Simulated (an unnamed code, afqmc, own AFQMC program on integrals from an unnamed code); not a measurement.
# Timings for CH4: PBE, CCSDT(Q) and more

CH4 has 5 atoms, and is taken here as neutral and with spin multiplicity 3, which need not be its ground state. A run at the CCSDT(Q)/cc-pVTZ level (86 basis functions) needed 5.0 s in the unnamed code, on one NVIDIA H100 GPU and 2 threads of an AMD EPYC 7R13 (Zen 3).

Neighbour distances: C–H 1.08 Å, H–H 0.74 Å. No bond of normal length joins H2 and CH2, which come within 1.38 Å. The geometry need not be a minimum. Single points, computed with the unnamed code.

| Method | Basis | Energy (hartree) | Correlation energy (hartree) | Wall time | Hardware | Notes |
| --- | --- | --- | --- | --- | --- | --- |
| PBE | cc-pVTZ (86 functions) | −40.26061 | – | 1.8 s | 1 × NVIDIA H100 + 2 threads, AMD EPYC 7R13 (Zen 3) | unrestricted |
| r²SCAN | cc-pVTZ (86 functions) | −40.30382 | – | 1.3 s | 1 thread, AMD EPYC 7R13 (Zen 3) | unrestricted |
| HF | cc-pVTZ (86 functions) | −40.03434 | – | 0.28 s | 1 thread, AMD EPYC 7R13 (Zen 3) | unrestricted |
| B3LYP | cc-pVTZ (86 functions) | −40.33440 | – | 1.4 s | 1 × NVIDIA H100 + 2 threads, AMD EPYC 7R13 (Zen 3) | unrestricted |
| HSE06 | cc-pVTZ (86 functions) | −40.26715 | – | 1.4 s | 1 × NVIDIA H100 + 2 threads, AMD EPYC 7R13 (Zen 3) | unrestricted |
| PBE0 | cc-pVTZ (86 functions) | −40.27024 | – | 0.70 s | 1 thread, AMD EPYC 7R13 (Zen 3) | unrestricted |
| B2PLYP | cc-pVTZ (86 functions) | −40.27869 | – | 1.5 s | 1 × NVIDIA H100 + 2 threads, AMD EPYC 7R13 (Zen 3) | 1 frozen orbital; unrestricted |
| MP2 | 6-31G (17 functions) | −40.07617 | −0.08403 | 0.09 s | 1 thread, Arm Neoverse V1 | 1 frozen orbital; restricted open-shell |
| RPA@PBE | cc-pVTZ (86 functions) | −40.35551 | −0.33431 | 1.5 s | 1 × NVIDIA H100 + 2 threads, AMD EPYC 7R13 (Zen 3) | 1 frozen orbital; unrestricted |
| MRCISD+Q(4,4) | cc-pVTZ (86 functions) | −40.22726 | – | 2.2 s | 1 × NVIDIA H100 + 2 threads, AMD EPYC 7R13 (Zen 3) | frozen core; restricted open-shell |
| CCSD(T) | cc-pVTZ (86 functions) | −40.22820 | −0.19386 | 2.4 s | 1 × NVIDIA H100 + 2 threads, AMD EPYC 7R13 (Zen 3) | 1 frozen orbital; unrestricted; also forces |
| CCSD(T) | def2-QZVPP (177 functions) | −40.24015 | −0.20229 | 3.6 s | 1 × NVIDIA H100 + 1 thread, AMD EPYC 7R13 (Zen 3) | 1 frozen orbital; unrestricted |
| CCSDT(Q) | cc-pVTZ (86 functions) | −40.22897 | −0.19463 | 5.0 s | 1 × NVIDIA H100 + 2 threads, AMD EPYC 7R13 (Zen 3) | 1 frozen orbital; unrestricted |
| CCSDTQ | cc-pVDZ (34 functions) | −40.18076 | −0.16186 | 7.0 s | 1 × NVIDIA H100 + 5 threads, AMD EPYC 7R13 (Zen 3) | 1 frozen orbital; unrestricted |
| full CI | cc-pVDZ (34 functions) | −40.18073 | – | 18 s | 1 × NVIDIA H100 + 5 threads, AMD EPYC 7R13 (Zen 3) | 1 frozen orbital; restricted open-shell |

No ratio to PBE/cc-pVTZ is drawn for the higher levels, because of different hardware or settings or searches for a lower state. CCSDT(Q)/cc-pVTZ lies 0.77 millihartree below CCSD(T)/cc-pVTZ.

The geometry is the same as above. Single point, run with afqmc (an in-house AFQMC program). Settings: cc-pVTZ (86 functions); unrestricted; 8 correlated electrons; integrals made beforehand. AFQMC/CISD (phaseless, with the CISD trial state; statistical error 0.11 millihartree) result: energy −40.22892 hartree.

The CCSDT(Q)/cc-pVTZ run was launched with `dft run in.yaml --threads 2 --pin off --events-out ev --progress --plain --max-ram 16896MiB --backend cuda --devices 0, --max-vram 18GiB`.

Each time is the wall time of a single run on a shared host, where other jobs can slow it. Other jobs may have used the GPU too. The unnamed code was a development build of December 2026, and later builds may differ in speed. Unless noted, its times include a search for a lower state from other starts. The results hold for the settings shown, and need not be converged.
